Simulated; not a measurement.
# Ti2SiTe2: results and run times by method

The system is a crystal of composition Ti2SiTe2. A run at the r²SCAN level (5 atoms, 12×12×12 k mesh) needed 41 s, on 1 thread of an Intel Xeon 6975P-C (Granite Rapids).

Cell: 5 atoms, space group R-3m, edges of 10.059 Å, angles of 21.1°, 23.01 Å³ per atom. Single points with forces and stress, computed with an electronic-structure code. Settings: a 12×12×12 k mesh; no spin polarisation. Hardware for each run: 1 thread of an Intel Xeon 6975P-C (Granite Rapids).
- PBE (plane waves to 420 eV with PAW; also bands on a path, DOS, Bader charges and populations): 91 s; no gap, pressure 0.0 GPa, largest force 0.002 eV/Å
- r²SCAN (plane waves to 500 eV with PAW): 41 s; no gap, pressure −0.2 GPa, largest force 0.173 eV/Å

No ratio is drawn from the two times, since the runs differ in settings.

The r²SCAN run was launched with `dft run input.yaml --threads 1 --pin off --max-ram 2560MiB --backend cpu --events-out ev --progress --plain --runs-dir out`.

Each time is the wall time of a single run on a shared host, where other jobs can slow it. The times of the program are those of a development build of December 2026. The results hold for the settings shown, and need not be converged.
